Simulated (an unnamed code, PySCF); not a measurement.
# C4H3O2: results and run times by method

C4H3O2 (SMILES C#CCC(=O)[O-]) has 9 atoms, and is taken here with a charge of −1 and with spin multiplicity 1. A run at the CCSD(T)/def2-SVPD level (150 basis functions) needed 11 s in the unnamed code, on 4 threads of an Intel Xeon Platinum 8375C (Ice Lake).

Neighbour distances: C–O 1.25 Å, C–C 1.22 to 1.61 Å, C–H 1.07 to 1.10 Å. Single points, computed with the unnamed code. Each run used 4 threads of an Intel Xeon Platinum 8375C (Ice Lake).
- MP2 (def2-TZVPPD, 279 functions; 6 frozen orbitals): 4.5 s; energy −304.14398 hartree, correlation energy −1.10646 hartree
- CCSD(T) (def2-SVPD, 150 functions; 6 frozen orbitals): 11 s; energy −303.69058 hartree, correlation energy −0.99154 hartree

No cost ratio is given, since the runs differ in settings.

Another geometry was used too. Neighbour distances: C–O 1.23 Å, C–C 1.20 to 1.63 Å, C–H 1.05 to 1.09 Å. TDDFT calculation with polarisability, computed with PySCF 2.14.0 (with in-house routines). Settings: def2-SVPD (150 functions); density fitting; PBE0 (6 singlets and 2 triplets). Result: lowest singlet excitation 5.10 eV, HOMO–LUMO gap 6.05 eV.

Neighbour distances: C–O 1.23 Å, C–C 1.20 to 1.63 Å, C–H 1.05 to 1.09 Å. Single point, computed with the unnamed code. Settings: def2-SVPD (150 functions); no search from other starts. r²SCAN-D4 took 0.89 s on 4 threads of an Intel Xeon Platinum 8375C (Ice Lake). Result: energy −304.29710 hartree.

The CCSD(T)/def2-SVPD run was launched with `dft run input.yaml --threads 4 --pin off --max-ram 7830MiB --events-out events.jsonl --progress --plain --runs-dir runs`.

Each time is the wall time of a single run on a host shared with other jobs, which makes it rough. The unnamed code was a development build of December 2026, and later builds may differ in speed. Unless noted, its times include a search for a lower state from other starts. The results hold for the settings shown, and need not be converged.
